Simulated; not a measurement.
# The cost of calculations on RbB6H6

The system is a periodic cell of composition RbB6H6. A run at the r²SCAN level (26 atoms, 5×5×5 k mesh) finished in 35 s, on 1 thread of an Arm Neoverse V2. Every run below took under five minutes.

Cell: 26 atoms, space group Fm-3, edges of 7.693 Å, angles of 60°, 12.38 Å³ per atom. Single points with forces, stress, populations and field gradients, computed with an electronic-structure code. Settings: a 5×5×5 k mesh. Each run used 1 thread of an Arm Neoverse V2.
- PBE+SOC (plane waves to 420 eV with fully relativistic PAW; noncollinear spin; also fields on a grid): 2.8 min; gap 5.55 eV, pressure 0.4 GPa, largest force 0.004 eV/Å
- PBEsol (plane waves to 420 eV with PAW; no spin polarisation; also fields on a grid): 20 s; gap 5.48 eV, pressure −0.4 GPa, largest force 0.213 eV/Å
- r²SCAN (plane waves to 500 eV with PAW; no spin polarisation): 35 s; gap 6.00 eV, pressure −0.6 GPa, largest force 0.130 eV/Å

No ratio to PBE+SOC is drawn for r²SCAN, since the runs differ in settings.

The r²SCAN run was launched with `dft run input.yaml --threads 1 --pin off --max-ram 2560MiB --backend cpu --events-out ev --progress --plain --runs-dir out`.

Times are wall-clock times, each measured once on a shared host, where other jobs can slow it. The program was a development build of December 2026, and later builds may differ in speed. With spin, its times can include a search for a lower state. Gaps are read on the k mesh, which can miss the band edges. The results hold for the settings shown, and need not be converged.
